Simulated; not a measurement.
# C2W2: results and run times by method

C2W2 has 4 atoms, and is taken here as neutral and with spin multiplicity 3, which need not be its ground state. A run at the RPA@PBE/def2-TZVP level (142 basis functions) took 6.5 s, on 4 threads of an Arm Neoverse V1, building on an earlier run. Every run below took under a minute.

Neighbour distances: W–W 2.63 Å, W–C 1.85 to 1.87 Å. Single points, run with an electronic-structure code. Settings: def2-TZVP (142 functions); unrestricted; no search from other starts; core potential; started from an earlier run. Each one ran with 4 threads of an Arm Neoverse V1.

| Method | Energy (hartree) | Correlation energy (hartree) | Wall time | Notes |
| --- | --- | --- | --- | --- |
| BLYP-D4 | −210.19852 | – | 4.2 s |  |
| PBE-D4 | −210.22729 | – | 3.7 s |  |
| r²SCAN-D4 | −210.24644 | – | 17 s |  |
| HSE06-D4 | −210.09052 | – | 5.5 s |  |
| LC-ωPBE | −210.11124 | – | 9.0 s |  |
| PBE0-D4 | −210.09399 | – | 8.5 s |  |
| RPA@PBE | −209.72181 | −1.54739 | 6.5 s | 2 frozen orbitals |

No ratio to PBE-D4 is drawn for the higher levels, because of a start from an earlier run. ⟨S²⟩ of the unrestricted determinant reaches 2.81, against 2.00 for a pure spin state.

The RPA@PBE run was launched with `dft run in.yaml --threads 4 --pin off --events-out ev --progress --plain --max-ram 3916MiB`.

Each time is the wall time of a single run on a shared host, where other jobs can slow it. The program was a development build of December 2026, and later builds may differ in speed. Results belong to these settings; their convergence is not shown here.
